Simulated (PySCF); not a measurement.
# What OLYP and PBE0 cost for C3H6Cl2Si2

C3H6Cl2Si2 (SMILES [SiH3]C#C[SiH2]C(Cl)Cl) has 13 atoms, and is taken here as neutral and with spin multiplicity 1. A TDDFT calculation at the PBE0/def2-SVPD level (210 basis functions) finished in 31 s in PySCF, on 1 thread of an Arm Neoverse V1.

Neighbour distances include: C–Cl 1.78 Å, Si–C 1.84 to 1.93 Å, C–C 1.21 Å, Si–H 1.46 Å. TDDFT calculations with polarisability, computed with PySCF 2.14.0 (with in-house routines). Settings: density fitting. Hardware for each run: 1 thread of an Arm Neoverse V1.

| Method | Basis | Lowest singlet excitation (eV) | HOMO–LUMO gap (eV) | Wall time | Notes |
| --- | --- | --- | --- | --- | --- |
| OLYP | IGLO-II (242 functions) | 4.98 | 4.82 | 36 s | 6 singlets and 5 triplets |
| PBE0 | def2-SVPD (210 functions) | 5.54 | 7.01 | 31 s | 6 singlets and 2 triplets |

No ratio is drawn from the two times, since the runs differ in settings.

Times are wall-clock times, each measured once on a host shared with other jobs, which makes it rough. Results belong to these settings; their convergence is not shown here.
